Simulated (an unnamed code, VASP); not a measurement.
# How long does HSE06 take for Be?

The system is a crystal of composition Be. A run at the HSE06 level (2 atoms, 8×8×4 k mesh) took 7.1 s in the unnamed code, on 2 threads of an Intel Xeon Platinum 8375C (Ice Lake).

Cell: 2 atoms, space group P6_3/mmc, edges of 2.285, 2.285 and 3.584 Å, angles of 90°, 90° and 120°, 8.11 Å³ per atom. Single points with forces and stress, run with the unnamed code. Settings: no spin polarisation.

| Method | Basis | k mesh | Gap (eV) | Pressure (GPa) | Wall time | Hardware | Notes |
| --- | --- | --- | --- | --- | --- | --- | --- |
| PBE | PAW (an earlier set), 420 eV | 13×13×8 | none | −2.8 | 0.57 s | 1 thread, Intel Xeon at 2.3 GHz |  |
| PBEsol | PAW (an earlier set), 420 eV | 8×8×4 | none | −3.8 | 0.47 s | 2 threads, Intel Xeon Platinum 8375C (Ice Lake) | also populations and field gradients |
| r²SCAN | PAW, 500 eV | 9×9×6 | none | −3.0 | 0.57 s | 1 thread, AMD EPYC 9R45 (Zen 5) |  |
| HSE06 | PAW (an earlier set), 420 eV | 8×8×4 | none | −3.6 | 7.1 s | 2 threads, Intel Xeon Platinum 8375C (Ice Lake) | also populations and field gradients |
| PBE0 | PAW, 420 eV | 8×8×4 | none | −3.5 | 4.7 s | 2 threads, Arm Neoverse V2 | also DOS and fields on a grid |

No ratio to PBE is drawn for r²SCAN, HSE06 or PBE0, since the runs differ in hardware and settings.

The starting cell is the same as above. Relaxations of cell and atoms, run with VASP 6.6.1. Settings: plane waves to 600 eV with PAW (Be); an 18×18×10 k mesh; no spin polarisation. Hardware for each run: 1 MPI rank on an Intel Xeon Platinum 8488C (Sapphire Rapids).

| Method | Relaxed volume (Å³/atom) | Gap (eV) |
| --- | --- | --- |
| LDA | 7.56 | none |
| r²SCAN | 7.92 | none |

The cell relaxes to 7.92 Å³ per atom with r²SCAN, against 7.56 with LDA.

The HSE06 run was launched with `dft run input.yaml --threads 2 --pin off --max-ram 5120MiB --backend cpu --events-out ev --progress --plain --runs-dir out`.

Each time is the wall time of a single run on a shared host, where other jobs can slow it. The unnamed code was a development build of December 2026, and later builds may differ in speed. The results hold for the settings shown, and need not be converged.
